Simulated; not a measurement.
# How long does HSE06 take for RuC32?

The system is a supercell of composition RuC32 with a charge of +1 per cell. A run at the HSE06 level (33 atoms, 1×1×1 shifted k mesh) took 18 s, on 8 threads of an Intel Xeon 6975P-C (Granite Rapids), building on an earlier run.

Cell: 33 atoms, edges of 6.186 Å, angles of 109.5°, 5.52 Å³ per atom. Single points with forces, run with an electronic-structure code. Settings: a 1×1×1 shifted k mesh; spin-polarised; total moment held. Each run used 8 threads of an Intel Xeon 6975P-C (Granite Rapids).
- PBE (plane waves to 550 eV with PAW (an earlier set)): 2.2 s; gap 0.49 eV, largest force 0.033 eV/Å, net moment 1.00 μB
- r²SCAN (plane waves to 500 eV with PAW (an earlier set)): 5.8 s; gap 0.86 eV, largest force 0.905 eV/Å, net moment 1.00 μB
- HSE06 (plane waves to 420 eV with PAW (an earlier set); started from an earlier run; also populations, field gradients and analysis of states): 18 s; largest force 0.631 eV/Å

No ratio to PBE is drawn for r²SCAN or HSE06, since the runs differ in settings. At one k point in this cell, the results of HSE06 may be off.

The HSE06 run was launched with `dft run input.yaml --threads 8 --pin off --max-ram 19783MiB --backend cpu --events-out ev --progress --plain --runs-dir out`.

Each time is the wall time of a single run on a shared host, where other jobs can slow it. The times of the program are those of a development build of December 2026. With spin, its times can include a search for a lower state. Gaps lie between the cell's highest filled and lowest empty level on the k mesh. The 1×1×1 mesh is coarse, and a denser one would cost more. The results hold for the settings shown, and need not be converged.
